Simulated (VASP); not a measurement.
# How long does r²SCAN take for MnSiO?

The system is a crystal of composition MnSiO. A run at the r²SCAN level (3 atoms, 14×14×8 k mesh) needed 5.7 min in VASP, with 1 MPI rank on an Intel Xeon. Every run below took under ten minutes.

Cell: 3 atoms, space group P4mm, edges of 2.755, 2.755 and 4.435 Å, angles of 90°, 11.22 Å³ per atom. Single points with forces, stress and populations, computed with VASP 6.6.1. Settings: a 14×14×8 k mesh; spin-polarised.
- PBE (plane waves to 600 eV with PAW (Mn_pv, O, Si)): 2.1 min with 1 MPI rank on an AMD EPYC (Zen 5); no gap, pressure 0.1 GPa, largest force 0.072 eV/Å, net moment 2.83 μB
- r²SCAN (plane waves to 660 eV with PAW (Mn_pv, O, Si)): 5.7 min with 1 MPI rank on an Intel Xeon; no gap, pressure −0.8 GPa, largest force 0.657 eV/Å, net moment 3.06 μB

No cost ratio is given, since the runs differ in hardware and settings. The time of r²SCAN includes a first step with PBE, which took 1.9 min.

Each step of the r²SCAN run was launched with `mpirun -np 1 vasp_std > vasp.out`.

Each time is the wall time of a single run on a shared host, where other jobs can slow it. Results belong to these settings; their convergence is not shown here.
